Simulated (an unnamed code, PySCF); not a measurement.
# Timings for C6H3N: PW91, B3LYP and more

C6H3N (SMILES C#CCC#CC#N) has 10 atoms, and is taken here as neutral and with spin multiplicity 1. An NMR calculation at the B3LYP/pcSseg-1 level (134 basis functions) needed 4.5 s in PySCF, on 1 thread of an AMD EPYC 9R45 (Zen 5).

Neighbour distances: C–N 1.15 Å, C–C 1.20 to 1.45 Å, C–H 1.05 to 1.10 Å. NMR calculations, run with PySCF 2.14.0 (with in-house routines). Settings: density fitting. Each one ran with 1 thread of an AMD EPYC 9R45 (Zen 5).
- PW91 (6-31G*, 104 functions): 10 s; mean C shielding 132.6 ppm, mean H shielding 29.67 ppm, HOMO–LUMO gap 4.85 eV
- B3LYP (pcSseg-1, 134 functions): 4.5 s; mean C shielding 111.9 ppm, mean H shielding 29.01 ppm, HOMO–LUMO gap 6.59 eV
- PBE0 (pcSseg-1, 134 functions; also field gradients): 5.5 s; mean C shielding 115.4 ppm, mean H shielding 28.87 ppm, HOMO–LUMO gap 7.02 eV

No ratio to PW91/6-31G* is drawn for B3LYP/pcSseg-1 or PBE0/pcSseg-1, since the runs differ in settings.

Neighbour distances: C–N 1.15 Å, C–C 1.20 to 1.45 Å, C–H 1.05 to 1.10 Å. Single point, run with the unnamed code. Settings: def2-SVP (113 functions); no search from other starts. r²SCAN-D4 result: energy −284.64307 hartree.

The r²SCAN-D4/def2-SVP run was launched with `dft run input.yaml --threads 2 --pin off --max-ram 4350MiB --events-out events.jsonl --progress --plain --runs-dir runs`.

Times are wall-clock times, each measured once on a shared host, where other jobs can slow it. The unnamed code was a development build of December 2026. The results hold for the settings shown, and need not be converged.
